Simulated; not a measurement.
# The cost of calculations on Li5H4

Li5H4 has 9 atoms, and is taken here with a charge of +1 and with spin multiplicity 1. A run at the CCSD(T)/def2-TZVPP level (151 basis functions) needed 6.5 s, on 4 threads of an Arm Neoverse V2, building on an earlier run. Every run below took under ten seconds.

Neighbour distances: Li–Li 2.48 to 2.98 Å, Li–H 1.69 to 1.84 Å. Single points, run with an electronic-structure code. Each one ran with 4 threads of an Arm Neoverse V2.
- PBE-D4 (def2-TZVP, 94 functions; no search from other starts; started from an earlier run): 0.50 s; energy −39.73003 hartree, HOMO–LUMO gap 2.98 eV
- r²SCAN-D4 (def2-TZVP, 94 functions; no search from other starts; started from an earlier run): 1.1 s; energy −39.83089 hartree, HOMO–LUMO gap 3.62 eV
- PBE0-D4 (def2-TZVP, 94 functions): 0.55 s; energy −39.75907 hartree, HOMO–LUMO gap 4.76 eV
- CCSD(T) (def2-TZVPP, 151 functions; no frozen orbitals; no search from other starts; started from an earlier run): 6.5 s; energy −39.78748 hartree, correlation energy −0.32761 hartree

No ratio to PBE-D4/def2-TZVP is drawn for r²SCAN-D4/def2-TZVP, PBE0-D4/def2-TZVP or CCSD(T)/def2-TZVPP, because of different settings or a start from an earlier run.

The CCSD(T)/def2-TZVPP run was launched with `dft run in.yaml --threads 4 --pin off --events-out ev --progress --plain --max-ram 3916MiB`.

Times are wall-clock times, each measured once on a shared host, where other jobs can slow it. The times of the program are those of a development build of December 2026. Unless noted, its times include a search for a lower state from other starts. The results hold for the settings shown, and need not be converged.
